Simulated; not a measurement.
# What PBE and r²SCAN cost for Al3H2

The system is a periodic cell of composition Al3H2. A run at the r²SCAN level (5 atoms, 10×6×8 k mesh) needed 14 s, on 1 thread of an AMD EPYC 7R43 (Zen 3).

Cell: 5 atoms, edges of 2.814, 5.696 and 4.046 Å, angles of 90°, 90.1° and 90°, 12.97 Å³ per atom. Single points with forces and stress, computed with an electronic-structure code. Settings: a 10×6×8 k mesh; no spin polarisation. Each one ran with 1 thread of an AMD EPYC 7R43 (Zen 3).

| Method | Basis | Gap (eV) | Pressure (GPa) | Largest force (eV/Å) | Wall time | Notes |
| --- | --- | --- | --- | --- | --- | --- |
| PBE | PAW, 420 eV | none | 0.0 | 0.006 | 76 s | also bands on a path, DOS, Bader charges and populations |
| r²SCAN | PAW, 500 eV | none | −1.6 | 0.192 | 14 s |  |

No ratio is drawn from the two times, since the runs differ in settings.

The r²SCAN run was launched with `dft run input.yaml --threads 1 --pin off --max-ram 2560MiB --backend cpu --events-out ev --progress --plain --runs-dir out`.

Times are wall-clock times, each measured once on a host shared with other jobs, which makes it rough. The times of the program are those of a development build of December 2026. Results belong to these settings; their convergence is not shown here.
